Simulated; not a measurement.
# How long does CCSD(T) take for CH3S2?

CH3S2 has 6 atoms, and is taken here with a charge of −1 and with spin multiplicity 1. A run at the CCSD(T)/def2-TZVPPD level (190 basis functions) took 41 s, on 2 threads of an Arm Neoverse V2. Every run below took under a minute.

Neighbour distances: C–S 1.66 Å, S–H 1.34 to 1.53 Å, C–H 1.12 Å. No bond of normal length joins CHS and H2S, which come within 1.84 Å. Single points, run with an electronic-structure code. Settings: def2-TZVPPD (190 functions). Each run used 2 threads of an Arm Neoverse V2.

| Method | Energy (hartree) | Correlation energy (hartree) | HOMO–LUMO gap (eV) | Wall time | Notes |
| --- | --- | --- | --- | --- | --- |
| PBE-D4 | −835.90497 | – | – | 2.0 s |  |
| r²SCAN-D4 | −836.21219 | – | – | 4.0 s |  |
| B3LYP-D4 | −836.34094 | – | – | 3.1 s |  |
| PBE0-D4 | −835.96327 | – | 3.35 | 2.9 s |  |
| ωB97M-V | −836.21910 | – | – | 10 s |  |
| CCSD(T) | −835.25628 | −0.62049 | – | 41 s | 11 frozen orbitals |

At the same numerical settings on the same kind of machine, r²SCAN-D4 took about 1.9 times as long as PBE-D4, ωB97M-V about 4.9 times and CCSD(T) about 20 times.

The CCSD(T) run was launched with `dft run in.yaml --threads 2 --pin off --events-out ev --progress --plain --max-ram 4352MiB`.

Times are wall-clock times, each measured once on a shared host, where other jobs can slow it. The program was a development build of December 2026, and later builds may differ in speed. Unless noted, its times include a search for a lower state from other starts. Results belong to these settings; their convergence is not shown here.
